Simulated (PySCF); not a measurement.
# C5H5Cl2Sm at 2 levels of theory: results, times and hardware

C5H5Cl2Sm has 13 atoms, and is taken here as neutral and with spin multiplicity 1. A run at the M06-L level (164 basis functions) needed 43 s in PySCF, on 4 threads of an Intel Xeon at 2.5 GHz (Skylake/Cascade Lake), building on an earlier run. Every run below took under a minute.

Neighbour distances: Sm–Cl 2.55 Å, Sm–C 2.69 to 2.71 Å, C–C 1.41 to 1.42 Å, C–H 1.09 Å. Single points with forces, computed with PySCF 2.14.0. Settings: Sm lcecp-1-SVP with ECP51, C def2-SVP, H def2-SVP, Cl def2-SVP (164 functions); density fitting; 5 f electrons in the core, outside the multiplicity; started from an earlier run. Hardware for each run: 4 threads of an Intel Xeon at 2.5 GHz (Skylake/Cascade Lake).
- PBE: 29 s; energy −1147.82638 hartree, HOMO–LUMO gap 3.30 eV, dipole 3.17 D
- M06-L: 43 s; energy −1148.43529 hartree, HOMO–LUMO gap 4.13 eV, dipole 3.17 D

No cost ratio is given, because of a start from an earlier run.

The M06-L run was launched with `OMP_NUM_THREADS=4 python run.py`.

Each time is the wall time of a single run on a host shared with other jobs, which makes it rough. The results hold for the settings shown, and need not be converged.
